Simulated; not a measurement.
How long does r²SCAN take for Cu16F?

The system is a slab of composition Cu16F. A run at the r²SCAN level (17 atoms, 6×6×1 k mesh) finished in 4.4 min, on 4 threads of an Intel Xeon at 2.5 GHz (Skylake/Cascade Lake). Every run below took under five minutes.

Cell: 17 atoms, edges of 5.105, 5.105 and 21.915 Å, angles of 90°. Single points with forces, run with an electronic-structure code. Settings: a 6×6×1 k mesh; no spin polarisation.

Method  Basis        Gap (eV)  Largest force (eV/Å)  Wall time  Hardware
PBE     PAW, 420 eV  none      0.418                 90 s       4 threads, Intel Xeon at 2.5 GHz (Skylake/Cascade Lake)
PBEsol  PAW, 420 eV  none      0.464                 1.9 min    4 threads, Intel Xeon at 2.5 GHz (Skylake/Cascade Lake)
r²SCAN  PAW, 500 eV  none      0.422                 4.4 min    4 threads, Intel Xeon at 2.5 GHz (Skylake/Cascade Lake)
r²SCAN  PAW, 500 eV  none      0.422                 14 s       1 × NVIDIA H100 + 2 threads, AMD EPYC 7R13 (Zen 3)

No ratio to PBE is drawn for r²SCAN (CPU) or r²SCAN (GPU), since the runs differ in hardware or settings.

The r²SCAN (CPU) run was launched with:
    dft run input.yaml --threads 4 --pin off --max-ram 8192MiB --backend cpu --events-out ev --progress --plain --runs-dir out

Each time is the wall time of a single run on a shared host, where other jobs can slow it. Other jobs may have used the GPU too. The program was a development build of December 2026, and later builds may differ in speed. The results hold for the settings shown, and need not be converged.
